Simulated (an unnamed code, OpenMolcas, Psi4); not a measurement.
Si2H4ClF: results and run times by method

Si2H4ClF (SMILES F[SiH]([SiH3])Cl) has 8 atoms, and is taken here as neutral and with spin multiplicity 3, which need not be its ground state. A run at the CCSD(T)/def2-SVP level (88 basis functions) needed 87 s in the unnamed code, on 1 thread of an Arm Neoverse V1.

Neighbour distances: Si–Cl 2.05 Å, Si–Si 2.34 Å, Si–F 1.60 Å, Si–H 1.48 to 1.49 Å. Single points, run with the unnamed code. Settings: def2-SVP (88 functions); unrestricted. Hardware for each run: 1 thread of an Arm Neoverse V1.

Method    Energy (hartree)  Correlation energy (hartree)  Wall time  Notes
PBE       −1140.32050       –                             26 s
SVWN5     −1136.44791       –                             11 s
r²SCAN    −1140.78576       –                             55 s
HF        −1138.58795       –                             14 s
HSE06     −1140.38515       –                             38 s
PBE0      −1140.40973       –                             33 s
ωB97M-V   −1140.78856       –                             7.1 min
B2PLYP    −1140.40835       –                             37 s       16 frozen orbitals
MP2       −1139.09691       −0.50896                      9.9 s      16 frozen orbitals
RPA@PBE0  −1139.35054       −0.79568                      50 s       16 frozen orbitals
CCSD(T)   −1139.16070       −0.57275                      87 s       16 frozen orbitals

No ratio to PBE is drawn for the higher levels, because of different settings or searches for a lower state. MP2 gives 89 % of the correlation energy of CCSD(T).

The geometry is the same as above. Single points, computed with Psi4 1.11. Settings: def2-SVP (88 functions); unrestricted.

Method   Energy (hartree)  Correlation energy (hartree)  Dipole (D)  Hardware                                               Notes
PBE      −1140.32050       –                             1.11        1 thread, Intel Xeon Platinum 8488C (Sapphire Rapids)  also forces
r²SCAN   −1140.78564       –                             1.28        1 thread, Intel Xeon Platinum 8488C (Sapphire Rapids)  also forces
HF       −1138.58795       –                             2.28        1 thread, AMD EPYC 9R45 (Zen 5)                        also forces
B3LYP    −1140.95423       –                             1.36        1 thread, Intel Xeon Platinum 8488C (Sapphire Rapids)
B2PLYP   −1140.40838       –                             –           1 thread, AMD EPYC 9R45 (Zen 5)                        16 frozen orbitals; density fitting for correlation
MP2      −1139.09691       −0.50896                      –           1 thread, AMD EPYC 9R45 (Zen 5)                        16 frozen orbitals
MP3      −1139.13364       −0.54569                      –           1 thread, Intel Xeon 6975P-C (Granite Rapids)          16 frozen orbitals
CCSD(T)  −1139.16070       −0.57275                      –           1 thread, AMD EPYC 9R45 (Zen 5)                        16 frozen orbitals

No ratio to PBE is drawn for the higher levels, since the runs differ in hardware or settings. MP2 gives 89 % of the correlation energy of CCSD(T).

The geometry is the same as above. Single points, run with OpenMolcas 26.06. Settings: def2-SVP (88 functions). Each one ran with 1 thread of an Arm Neoverse V1.

Method   Energy (hartree)  Dipole (D)  Notes
PBE      −1140.32050       1.11        unrestricted
r²SCAN   −1140.78578       1.28        unrestricted
HF       −1138.58795       2.28        unrestricted
PBE0     −1140.40973       1.48        unrestricted
CCSD(T)  −1139.16069       –           16 frozen orbitals; restricted open-shell

The CCSD(T) (unnamed code) run was launched with:
    dft run in.yaml --threads 1 --pin off --max-ram 3480MiB --events-out events.jsonl --progress --plain --runs-dir runs

Times are wall-clock times, each measured once on a shared host, where other jobs can slow it. The times of the unnamed code are those of a development build of December 2026. Unless noted, its times include a search for a lower state from other starts. Results belong to these settings; their convergence is not shown here.
